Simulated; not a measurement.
Timings for C38H12F6S12: PBE, B3LYP and more

C38H12F6S12 has 68 atoms, and is taken here with a charge of +1 and with spin multiplicity 2. A run at the B3LYP-D4/def2-TZVP level (1880 basis functions) took 30 s, on one NVIDIA H100 GPU and 11 threads of an AMD EPYC 7R13 (Zen 3), building on an earlier run. Every run below took under a minute.

Neighbour distances: C–S 1.73 to 1.76 Å, C–F 1.34 to 1.35 Å, C–C 1.38 to 1.49 Å, C–H 1.09 Å. Single points, computed with an electronic-structure code. Settings: def2-TZVP (1880 functions); unrestricted; no search from other starts; density fitting. Each run used one NVIDIA H100 GPU and 11 threads of an AMD EPYC 7R13 (Zen 3).

Method    Energy (hartree)  Wall time  Notes
PBE-D4    −6829.21644       23 s       started from an earlier run
B3LYP-D4  −6833.74687       30 s       started from an earlier run
PBE0-D4   −6829.60801       46 s

No ratio to PBE-D4 is drawn for B3LYP-D4 or PBE0-D4, because of different settings or a start from an earlier run.

The B3LYP-D4 run was launched with:
    dft run in.yaml --threads 11 --pin off --events-out ev --progress --plain --max-ram 166912MiB --backend cuda --devices 0, --max-vram 75GiB

Each time is the wall time of a single run on a shared host, where other jobs can slow it. The times of the program are those of a development build of December 2026. The results hold for the settings shown, and need not be converged.
